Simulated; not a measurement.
# The cost of calculations on Co3O2

Co3O2 has 5 atoms, and is taken here as neutral and with spin multiplicity 2. A run at the MP2/def2-TZVP level (197 basis functions) finished in 1.7 min, on 4 threads of an Arm Neoverse V1, building on an earlier run. Every run below took under five minutes.

Neighbour distances: Co–Co 2.24 to 2.29 Å, Co–O 1.59 to 1.75 Å. Single points, computed with an electronic-structure code. Settings: unrestricted; no search from other starts. Each one ran with 4 threads of an Arm Neoverse V1.

| Method | Basis | Energy (hartree) | Correlation energy (hartree) | Wall time | Notes |
| --- | --- | --- | --- | --- | --- |
| BLYP-D4 | def2-TZVP (197 functions) | −4299.12943 | – | 16 s | started from an earlier run |
| revPBE-D4 | def2-TZVP (197 functions) | −4298.55824 | – | 12 s | started from an earlier run |
| r²SCAN-D4 | def2-TZVP (197 functions) | −4298.73585 | – | 65 s | started from an earlier run |
| HF | STO-3G (64 functions) | −4246.69739 | – | 6.5 s |  |
| LC-ωPBE | def2-TZVP (197 functions) | −4298.07278 | – | 43 s | started from an earlier run |
| PBE0-D4 | def2-TZVP (197 functions) | −4297.92070 | – | 39 s | started from an earlier run |
| MP2 | def2-TZVP (197 functions) | −4295.74162 | −1.95997 | 1.7 min | 17 frozen orbitals; started from an earlier run |

No ratio to BLYP-D4/def2-TZVP is drawn for the higher levels, because of a start from an earlier run. ⟨S²⟩ of the unrestricted determinant reaches 8.15, against 0.75 for a pure spin state.

The MP2/def2-TZVP run was launched with `dft run in.yaml --threads 4 --pin off --events-out ev --progress --plain --max-ram 4787MiB`.

Times are wall-clock times, each measured once on a host shared with other jobs, which makes it rough. The program was a development build of December 2026, and later builds may differ in speed. Results belong to these settings; their convergence is not shown here.
